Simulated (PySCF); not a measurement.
# What PW91 and PBE0 cost for C8H9N

C8H9N (SMILES c1cc(C2CC2)ccn1) has 18 atoms, and is taken here as neutral and with spin multiplicity 1. An NMR calculation at the PBE0/pcSseg-1 level (198 basis functions) took 62 s in PySCF, on 1 thread of an Arm Neoverse N1. Every run below took under five minutes.

Neighbour distances: C–N 1.32 Å, C–C 1.38 to 1.51 Å, C–H 1.08 Å. NMR calculations, computed with PySCF 2.14.0 (with in-house routines). Settings: density fitting. Hardware for each run: 1 thread of an Arm Neoverse N1.
- PW91 (pcSseg-0, 99 functions): 18 s; mean C shielding 92.5 ppm, mean H shielding 28.86 ppm, HOMO–LUMO gap 3.74 eV
- PBE0 (pcSseg-1, 198 functions; also field gradients and fields on a grid): 62 s; mean C shielding 90.7 ppm, mean H shielding 27.60 ppm, HOMO–LUMO gap 6.62 eV

No cost ratio is given, since the runs differ in settings.

Each time is the wall time of a single run on a host shared with other jobs, which makes it rough. The results hold for the settings shown, and need not be converged.
